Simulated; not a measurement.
# SiNO at 12 levels of theory: results, times and hardware

SiNO has 3 atoms, and is taken here with a charge of +1 and with spin multiplicity 3, which need not be its ground state. A run at the CCSD(T)/def2-QZVPP level (184 basis functions) took 31 s, on 4 threads of an Arm Neoverse V1. Every run below took under a minute.

Neighbour distances: Si–O 1.71 Å, N–O 1.29 Å. Single points, run with an electronic-structure code.

| Method | Basis | Energy (hartree) | Correlation energy (hartree) | Wall time | Hardware | Notes |
| --- | --- | --- | --- | --- | --- | --- |
| PBE | cc-pVDZ (46 functions) | −418.74380 | – | 4.2 s | 1 thread, Arm Neoverse V1 | unrestricted |
| r²SCAN | cc-pVDZ (46 functions) | −418.92862 | – | 8.0 s | 1 thread, Arm Neoverse V1 | unrestricted |
| HF | cc-pVDZ (46 functions) | −417.86800 | – | 0.72 s | 1 thread, Arm Neoverse V1 | unrestricted |
| B3LYP | cc-pVDZ (46 functions) | −419.03867 | – | 1.5 s | 1 thread, Arm Neoverse V1 | unrestricted |
| PBE0 | cc-pVDZ (46 functions) | −418.75666 | – | 1.5 s | 1 thread, Arm Neoverse V1 | unrestricted |
| ωB97M-V | cc-pVDZ (46 functions) | −418.97824 | – | 7.0 s | 1 thread, Arm Neoverse V1 | unrestricted |
| PBE-QIDH | cc-pVDZ (46 functions) | −418.60660 | – | 2.5 s | 1 thread, Arm Neoverse V1 | 7 frozen orbitals; unrestricted |
| MP2 | cc-pVDZ (46 functions) | −418.20865 | −0.34065 | 1.9 s | 1 thread, Arm Neoverse V1 | 7 frozen orbitals; unrestricted; no search from other starts; also forces |
| RPA@PBE | cc-pVDZ (46 functions) | −418.40919 | −0.59564 | 7.0 s | 1 thread, Arm Neoverse V1 | 7 frozen orbitals; unrestricted |
| SC-NEVPT2(2,4) | cc-pVDZ (46 functions) | −418.20605 | – | 1.7 s | 1 thread, Arm Neoverse V1 | frozen core; restricted open-shell |
| CCSD(T) | cc-pVDZ (46 functions) | −418.25086 | −0.38286 | 4.2 s | 1 thread, Arm Neoverse V1 | 7 frozen orbitals; unrestricted |
| CCSD(T) | def2-TZVPP (104 functions) | −418.39371 | −0.47173 | 22 s | 1 × NVIDIA H100 + 2 threads, AMD EPYC 7R13 (Zen 3) | 7 frozen orbitals; unrestricted |
| CCSD(T) | def2-QZVPP (184 functions) | −418.43919 | −0.50304 | 31 s | 4 threads, Arm Neoverse V1 | 7 frozen orbitals; unrestricted |
| CCSDT(Q) | cc-pVDZ (46 functions) | −418.25406 | −0.38605 | 52 s | 1 thread, Arm Neoverse V1 | 7 frozen orbitals; unrestricted |

No ratio to PBE/cc-pVDZ is drawn for the higher levels, because of different hardware or settings or searches for a lower state. CCSDT(Q)/cc-pVDZ lies 3.20 millihartree below CCSD(T)/cc-pVDZ. A busy host probably lengthened the run of CCSD(T)/def2-TZVPP.

The CCSD(T)/def2-QZVPP run was launched with `dft run in.yaml --threads 4 --pin off --events-out ev --progress --plain --max-ram 9574MiB`.

Each time is the wall time of a single run on a host shared with other jobs, which makes it rough. Other jobs may have used the GPU too. The program was a development build of December 2026, and later builds may differ in speed. Unless noted, its times include a search for a lower state from other starts. Results belong to these settings; their convergence is not shown here.
